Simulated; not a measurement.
The cost of calculations on CH2B

CH2B has 4 atoms, and is taken here with a charge of +1 and with spin multiplicity 5, which need not be its ground state. A run at the CCSD(T)/def2-QZVPP level (174 basis functions) took 69 s, on 4 threads of an Arm Neoverse V1.

Neighbour distances: B–C 1.51 Å, C–H 1.09 Å. Single points, computed with an electronic-structure code.

Method          Basis                       Energy (hartree)  Correlation energy (hartree)  Wall time  Hardware                                              Notes
LDA             6-31G (22 functions)        −62.67965         –                             0.42 s     1 thread, Intel Xeon Platinum 8581C (Emerald Rapids)  unrestricted
PBE             6-31G (22 functions)        −63.26789         –                             0.75 s     1 thread, Intel Xeon Platinum 8581C (Emerald Rapids)  unrestricted
r²SCAN          6-31G (22 functions)        −63.33458         –                             1.6 s      1 thread, Intel Xeon Platinum 8581C (Emerald Rapids)  unrestricted
HF              6-31G (22 functions)        −63.02355         –                             0.18 s     1 thread, Intel Xeon Platinum 8581C (Emerald Rapids)  unrestricted
B3LYP           6-31G (22 functions)        −63.36536         –                             1.4 s      1 thread, Intel Xeon Platinum 8581C (Emerald Rapids)  unrestricted
PBE0            6-31G (22 functions)        −63.28092         –                             0.81 s     1 thread, Intel Xeon Platinum 8581C (Emerald Rapids)  unrestricted
ωB97M-V         6-31G (22 functions)        −63.31809         –                             7.0 s      1 thread, Intel Xeon Platinum 8581C (Emerald Rapids)  unrestricted
B2PLYP          6-31G (22 functions)        −63.26830         –                             1.2 s      1 thread, Intel Xeon Platinum 8581C (Emerald Rapids)  2 frozen orbitals; unrestricted
RPA@PBE         6-31G (22 functions)        −63.18423         −0.17262                      1.1 s      1 thread, Intel Xeon Platinum 8581C (Emerald Rapids)  2 frozen orbitals; unrestricted
SC-NEVPT2(6,8)  6-31G (22 functions)        −63.09637         –                             2.6 s      1 thread, Intel Xeon Platinum 8581C (Emerald Rapids)  frozen core; restricted open-shell; also forces
CCSD(T)         6-31G (22 functions)        −63.11157         −0.08802                      0.66 s     1 thread, Intel Xeon Platinum 8581C (Emerald Rapids)  2 frozen orbitals; unrestricted
CCSD(T)         def2-TZVPP (90 functions)   −63.24380         −0.16969                      23 s       1 × NVIDIA H100 + 2 threads, AMD EPYC 7R13 (Zen 3)    2 frozen orbitals; unrestricted
CCSD(T)         def2-QZVPP (174 functions)  −63.25543         −0.17818                      69 s       4 threads, Arm Neoverse V1                            2 frozen orbitals; unrestricted
CCSDT(Q)        6-31G (22 functions)        −63.11215         −0.08860                      2.3 s      1 thread, Intel Xeon Platinum 8581C (Emerald Rapids)  2 frozen orbitals; unrestricted
CCSDTQ          6-31G (22 functions)        −63.11213         −0.09054                      19 s       1 thread, Intel Xeon Platinum 8581C (Emerald Rapids)  2 frozen orbitals; restricted open-shell
full CI         6-31G (22 functions)        −63.11212         –                             25 s       1 thread, Intel Xeon Platinum 8581C (Emerald Rapids)  2 frozen orbitals; restricted open-shell

No ratio to PBE/6-31G is drawn for the higher levels, because of different hardware or settings or searches for a lower state. CCSDT(Q)/6-31G lies 0.58 millihartree below CCSD(T)/6-31G.

The CCSD(T)/def2-QZVPP run was launched with:
    dft run in.yaml --threads 4 --pin off --events-out ev --progress --plain --max-ram 9574MiB

Each time is the wall time of a single run on a shared host, where other jobs can slow it. Other jobs may have used the GPU too. The program was a development build of December 2026, and later builds may differ in speed. Unless noted, its times include a search for a lower state from other starts. The results hold for the settings shown, and need not be converged.
